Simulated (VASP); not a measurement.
# What PBE and r²SCAN cost for CmBi

The system is a crystal of composition CmBi. A run at the r²SCAN level (2 atoms, 10×10×10 k mesh) finished in 63 min in VASP, with 1 MPI rank on an Intel Xeon.

Cell: 2 atoms, space group Fm-3m, edges of 4.569 Å, angles of 59.9°, 33.68 Å³ per atom. Single points with forces and stress, computed with VASP 6.6.1. Settings: a 10×10×10 k mesh. Each one ran with 1 MPI rank on an Intel Xeon.
- PBE (plane waves to 500 eV with PAW (Bi_d, Cm); no spin polarisation): 4.1 min; no gap, pressure −4.1 GPa
- r²SCAN (plane waves to 800 eV with PAW (Bi_d, Cm); spin-polarised; also populations): 63 min; no gap, pressure −0.7 GPa, net moment 7.00 μB

No ratio is drawn from the two times, since the runs differ in settings. The time of r²SCAN includes a first step with PBE, which took 26 min.

Each step of the r²SCAN run was launched with `mpirun -np 1 vasp_std > vasp.out`.

Each time is the wall time of a single run on a host shared with other jobs, which makes it rough. Some runs may not have reached the lowest state. The results hold for the settings shown, and need not be converged.
